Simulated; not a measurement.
# NaLa15O24: results and run times by method

The system is a supercell of composition NaLa15O24 with a charge of −2 per cell. A run at the HSE06 level (40 atoms, 1×1×1 shifted k mesh) needed 67 s, on 8 threads of an Intel Xeon Platinum 8488C (Sapphire Rapids), building on an earlier run.

Cell: 40 atoms, edges of 7.881, 7.881 and 12.376 Å, angles of 90°, 90° and 120°, 16.64 Å³ per atom. Single points with forces, computed with an electronic-structure code. Settings: a 1×1×1 shifted k mesh; no spin polarisation. Each one ran with 8 threads of an Intel Xeon Platinum 8488C (Sapphire Rapids).

| Method | Basis | Gap (eV) | Largest force (eV/Å) | Wall time | Notes |
| --- | --- | --- | --- | --- | --- |
| PBE | PAW (an earlier set), 550 eV | 3.94 | 0.019 | 6.2 s |  |
| r²SCAN | PAW (an earlier set), 500 eV | 4.33 | 0.053 | 7.5 s |  |
| HSE06 | PAW (an earlier set), 420 eV | 5.43 | 0.207 | 67 s | started from an earlier run; also populations and analysis of states |

No ratio to PBE is drawn for r²SCAN or HSE06, since the runs differ in settings.

The HSE06 run was launched with `dft run input.yaml --threads 8 --pin off --max-ram 19783MiB --backend cpu --events-out ev --progress --plain --runs-dir out`.

Each time is the wall time of a single run on a host shared with other jobs, which makes it rough. The program was a development build of December 2026, and later builds may differ in speed. Gaps lie between the cell's highest filled and lowest empty level on the k mesh. The 1×1×1 mesh is coarse, and a denser one would cost more. The results hold for the settings shown, and need not be converged.
